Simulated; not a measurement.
# What PBE and HSE06 cost for Rh2O3

The system is a crystal of composition Rh2O3. A run at the HSE06 level (5 atoms, 6×6×2 k mesh) finished in 24 s, on 4 threads of an Arm Neoverse N1. Every run below took under five minutes.

Cell: 5 atoms, space group P-3m1, edges of 2.980, 2.980 and 7.333 Å, angles of 90°, 90° and 120°, 11.28 Å³ per atom. Single points with forces and stress, run with an electronic-structure code. Settings: no spin polarisation.

| Method | Basis | k mesh | Gap (eV) | Pressure (GPa) | Largest force (eV/Å) | Wall time | Hardware | Notes |
| --- | --- | --- | --- | --- | --- | --- | --- | --- |
| PBE | PAW, 420 eV | 12×12×4 | 0.03 | 5.8 | 0.310 | 3.8 s | 2 threads, Arm Neoverse V2 | also bands on a path |
| r²SCAN | PAW, 500 eV | 9×9×4 | 0.53 | 0.0 | 0.008 | 4.4 s | 2 threads, Arm Neoverse V2 |  |
| HSE06 | PAW, 420 eV | 6×6×2 | 1.75 | −4.1 | 0.438 | 24 s | 4 threads, Arm Neoverse N1 | also fields on a grid |

No ratio to PBE is drawn for r²SCAN or HSE06, since the runs differ in hardware or settings.

Starting cell: 5 atoms, space group P-3m1, edges of 2.919, 2.919 and 7.797 Å, angles of 90°, 90° and 120°, 11.51 Å³ per atom. Relaxation of cell and atoms, run with an electronic-structure code. Further output: fields on a grid. Settings: plane waves to 500 eV with PAW; a 12×12×4 k mesh; no spin polarisation. r²SCAN+rVV10 took 78 s on 2 threads of an Arm Neoverse V2. Result: relaxed volume 10.88 Å³/atom, gap 0.41 eV.

The HSE06 run was launched with `dft run input.yaml --threads 4 --pin off --max-ram 4608MiB --backend cpu --events-out ev --progress --plain --runs-dir out`.

Each time is the wall time of a single run on a shared host, where other jobs can slow it. The program was a development build of December 2026, and later builds may differ in speed. Gaps are read on the k mesh, which can miss the band edges. The results hold for the settings shown, and need not be converged.
